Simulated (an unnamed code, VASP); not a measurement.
# The cost of calculations on Nb3Sn

The system is a crystal of composition Nb3Sn. A run at the HSE06 level (8 atoms, 6×6×6 k mesh) finished in 4.5 min in the unnamed code, on 4 threads of an Intel Xeon 6975P-C (Granite Rapids).

Cell: 8 atoms, space group Pm-3n, edges of 5.282 Å, angles of 90°, 18.42 Å³ per atom. Single points with forces and stress, computed with the unnamed code. Settings: no spin polarisation.

| Method | Basis | k mesh | Gap (eV) | Pressure (GPa) | Wall time | Hardware | Notes |
| --- | --- | --- | --- | --- | --- | --- | --- |
| PBE | PAW, 420 eV | 6×6×6 | none | 3.5 | 14 s | 2 threads, AMD EPYC (Zen 3) |  |
| r²SCAN | PAW, 500 eV | 4×4×4 | none | 1.9 | 2.2 s | 4 threads, Intel Xeon 6975P-C (Granite Rapids) |  |
| HSE06 | PAW, 420 eV | 6×6×6 | none | 0.1 | 4.5 min | 4 threads, Intel Xeon 6975P-C (Granite Rapids) | also bands on a path and fields on a grid |

No ratio to PBE is drawn for r²SCAN or HSE06, since the runs differ in hardware and settings.

The starting cell is the same as above. Relaxations of cell and atoms, computed with VASP 6.6.1. Settings: no spin polarisation.

| Method | Basis | k mesh | Relaxed volume (Å³/atom) | Gap (eV) | Hardware |
| --- | --- | --- | --- | --- | --- |
| PBE | PAW (Nb_sv, Sn_d), 500 eV | 10×10×10 | 18.78 | none | 1 MPI rank, AMD EPYC (Zen 5) |
| r²SCAN-D4 | PAW (Nb_sv, Sn_d), 550 eV | 5×5×5 | 18.54 | none | 1 MPI rank, Intel Xeon |

The HSE06 run was launched with `dft run input.yaml --threads 4 --pin off --max-ram 10240MiB --backend cpu --events-out ev --progress --plain --runs-dir out`.

Each time is the wall time of a single run on a shared host, where other jobs can slow it. The unnamed code was a development build of December 2026, and later builds may differ in speed. The results hold for the settings shown, and need not be converged.
